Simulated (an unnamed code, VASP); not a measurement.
# Ga5Al3O12: results and run times by method

The system is a periodic cell of composition Ga5Al3O12. A run at the HSE06 level (120 atoms, 1×1×1 shifted k mesh) needed 62 s in the unnamed code, on one NVIDIA GB300 GPU and 8 threads of an Arm Neoverse V2.

Cell: 120 atoms, space group P1, edges of 12.102, 8.989 and 11.488 Å, angles of 90°, 103.8° and 90°, 10.11 Å³ per atom. Single point with forces, populations and analysis of states, computed with the unnamed code. Settings: plane waves to 420 eV with PAW; a 1×1×1 shifted k mesh; no spin polarisation; symmetry off. HSE06 took 62 s on one NVIDIA GB300 GPU and 8 threads of an Arm Neoverse V2. Result: gap 5.61 eV, largest force 0.201 eV/Å.

The cell is the same as above. Single point with forces and stress, run with VASP 6.6.1. Settings: plane waves to 700 eV with PAW (Al, Ga_d, O); a 1×1×1 shifted k mesh; no spin polarisation; symmetry off. PBEsol result: gap 3.71 eV, pressure −0.1 GPa, largest force 0.037 eV/Å.

The HSE06 run was launched with `dft run in.yaml --threads 8 --pin off --max-ram 118750MiB --runs-dir r --events-out ev --progress --plain --backend cuda --devices 0,`.

Each time is the wall time of a single run on a shared host, where other jobs can slow it. Other jobs may have used the GPU too. The times of the unnamed code are those of a development build of December 2026. Gaps are read on the k mesh, which can miss the band edges. The 1×1×1 mesh is coarse, and a denser one would cost more. Results belong to these settings; their convergence is not shown here.
